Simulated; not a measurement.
# How long does PBE0 take for C32H20MnN4?

C32H20MnN4 has 57 atoms, and is taken here with a charge of +1 and with spin multiplicity 3, which need not be its ground state. A run at the PBE0-D4/def2-SVP level (635 basis functions) took 35 s, on one NVIDIA H100 GPU and 2 threads of an AMD EPYC 7R13 (Zen 3). Every run below took under a minute.

Neighbour distances: Mn–N 1.99 to 2.01 Å, C–N 1.38 to 1.39 Å, C–C 1.36 to 1.49 Å, C–H 1.09 Å. Single points, computed with an electronic-structure code. Settings: def2-SVP (635 functions); unrestricted; no search from other starts; density fitting. Each run used one NVIDIA H100 GPU and 2 threads of an AMD EPYC 7R13 (Zen 3).
- PBE-D4 (started from an earlier run): 51 s; energy −2598.27354 hartree
- r²SCAN-D4 (started from an earlier run): 42 s; energy −2599.37953 hartree
- PBE0-D4: 35 s; energy −2598.35218 hartree

No ratio to PBE-D4 is drawn for r²SCAN-D4 or PBE0-D4, because of different settings or a start from an earlier run. ⟨S²⟩ of the unrestricted determinant reaches 3.02, against 2.00 for a pure spin state.

The PBE0-D4 run was launched with `dft run in.yaml --threads 2 --pin off --events-out ev --progress --plain --max-ram 20480MiB --backend cuda --devices 0, --max-vram 18GiB`.

Times are wall-clock times, each measured once on a shared host, where other jobs can slow it. Other jobs may have used the GPU too. The times of the program are those of a development build of December 2026. Results belong to these settings; their convergence is not shown here.
